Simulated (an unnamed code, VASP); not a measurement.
# What r²SCAN cost for ZrSnI6

The system is a crystal of composition ZrSnI6. A relaxation of cell and atoms at the r²SCAN+rVV10 level (8 atoms, 4×4×4 k mesh) finished in 2.1 h in VASP, with 1 MPI rank on an Intel Xeon.

Starting cell: 8 atoms, space group R-3, edges of 7.884 Å, angles of 55.3°, 38.60 Å³ per atom. Relaxation of cell and atoms, run with VASP 6.6.1. Settings: plane waves to 600 eV with PAW (I, Sn_d, Zr_sv); a 4×4×4 k mesh; no spin polarisation. r²SCAN+rVV10 took 2.1 h with 1 MPI rank on an Intel Xeon. Result: relaxed volume 39.56 Å³/atom, gap 1.23 eV.

The time of r²SCAN+rVV10 includes a first step with PBE, which took 3.0 min.

Starting cell: 8 atoms, space group P1, edges of 8.070, 7.905 and 7.829 Å, angles of 55.7°, 55.7° and 55.3°, 39.62 Å³ per atom. Relaxation of cell and atoms, run with the unnamed code. Settings: plane waves to 420 eV with PAW; a 4×4×4 k mesh; no spin polarisation; PBEsol. Result: relaxed volume 38.57 Å³/atom, gap 0.97 eV.

Each step of the r²SCAN+rVV10 run was launched with `mpirun -np 1 vasp_std > vasp.out`.

Each time is the wall time of a single run on a host shared with other jobs, which makes it rough. Gaps are read on the k mesh, which can miss the band edges. Results belong to these settings; their convergence is not shown here.
